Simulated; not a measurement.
# Timings for CH2GeKLiO: HF and r²SCAN

CH2GeKLiO has 7 atoms, and is taken here as neutral and with spin multiplicity 1. A run at the r²SCAN-D4/def2-SVP level (103 basis functions) took 2.9 s, on 2 threads of an Arm Neoverse V1.

Neighbour distances include: K–Ge 3.30 Å, Ge–O 1.83 Å, Ge–C 1.87 Å, K–O 2.21 Å. Single points, computed with an electronic-structure code. Each run used 2 threads of an Arm Neoverse V1.
- r²SCAN-D4 (def2-SVP, 103 functions; no search from other starts): 2.9 s; energy −2798.38637 hartree
- HF (STO-3G, 48 functions): 0.30 s; energy −2764.53325 hartree

No ratio is drawn from the two times, since the runs differ in settings.

The r²SCAN-D4/def2-SVP run was launched with `dft run input.yaml --threads 2 --pin off --max-ram 4350MiB --events-out events.jsonl --progress --plain --runs-dir runs`.

Each time is the wall time of a single run on a shared host, where other jobs can slow it. The times of the program are those of a development build of December 2026. Unless noted, its times include a search for a lower state from other starts. Results belong to these settings; their convergence is not shown here.
